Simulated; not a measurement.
# Timings for MgCu32O16: PBEsol and HSE06

The system is a supercell of composition MgCu32O16. A run at the HSE06 level (49 atoms, 1×1×1 shifted k mesh) took 18 s, on one NVIDIA GB200 GPU and 8 threads of an Arm Neoverse V2. Every run below took under a minute.

Cell: 49 atoms, edges of 8.445 Å, angles of 90°, 12.29 Å³ per atom. Single point with forces, populations and analysis of states, computed with an electronic-structure code. Settings: plane waves to 420 eV with PAW; a 1×1×1 shifted k mesh; no spin polarisation; symmetry off. HSE06 took 18 s on one NVIDIA GB200 GPU and 8 threads of an Arm Neoverse V2. Result: gap 0.99 eV, largest force 0.531 eV/Å.

At one k point in this cell, the results of HSE06 may be off. The forces show that the atoms are well away from equilibrium.

Starting cell: 49 atoms, edges of 8.445 Å, angles of 90°, 12.29 Å³ per atom. Its atoms' positions may differ from those above. Relaxation of the atoms, computed with an electronic-structure code. Further output: populations. Settings: plane waves to 420 eV with PAW; a 1×1×1 shifted k mesh; no spin polarisation; symmetry off. PBEsol took 11 s on one NVIDIA GB200 GPU and 8 threads of an Arm Neoverse V2. Result: gap 0.63 eV.

The HSE06 run was launched with `dft run in.yaml --threads 8 --pin off --max-ram 118750MiB --runs-dir r --events-out ev --progress --plain --backend cuda --devices 0, --max-vram 170GiB`.

Times are wall-clock times, each measured once on a host shared with other jobs, which makes it rough. Other jobs may have used the GPU too. The times of the program are those of a development build of December 2026. Gaps lie between the cell's highest filled and lowest empty level on the k mesh. The 1×1×1 mesh is coarse, and a denser one would cost more. Results belong to these settings; their convergence is not shown here.
